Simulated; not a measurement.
# The cost of calculations on C6H8Br

C6H8Br (SMILES C=CC=C[C+](C)Br) has 15 atoms, and is taken here with a charge of +1 and with spin multiplicity 1. A run at the CCSD(T)/def2-SVP level (156 basis functions) took 61 s, on 4 threads of an Arm Neoverse V1. Every run below took under five minutes.

Neighbour distances: C–Br 1.86 Å, C–C 1.36 to 1.48 Å, C–H 1.09 to 1.10 Å. Single points, run with an electronic-structure code. Hardware for each run: 4 threads of an Arm Neoverse V1.

| Method | Basis | Energy (hartree) | Correlation energy (hartree) | Wall time | Notes |
| --- | --- | --- | --- | --- | --- |
| MP2 | def2-TZVPP (346 functions) | −2805.29843 | −1.22281 | 14 s | 15 frozen orbitals |
| CCSD(T) | def2-SVP (156 functions) | −2804.61539 | −1.11151 | 61 s | 15 frozen orbitals |

No ratio is drawn from the two times, since the runs differ in settings.

Another geometry was used too. Neighbour distances: C–Br 1.87 Å, C–C 1.35 to 1.46 Å, C–H 1.08 to 1.09 Å. Single point, run with an electronic-structure code. Settings: def2-SVP (156 functions); no search from other starts. r²SCAN-D4 took 2.6 s on 4 threads of an Arm Neoverse V1. Result: energy −2806.66427 hartree.

The CCSD(T)/def2-SVP run was launched with `dft run input.yaml --threads 4 --pin off --max-ram 7830MiB --events-out events.jsonl --progress --plain --runs-dir runs`.

Times are wall-clock times, each measured once on a host shared with other jobs, which makes it rough. The program was a development build of December 2026, and later builds may differ in speed. Unless noted, its times include a search for a lower state from other starts. The results hold for the settings shown, and need not be converged.
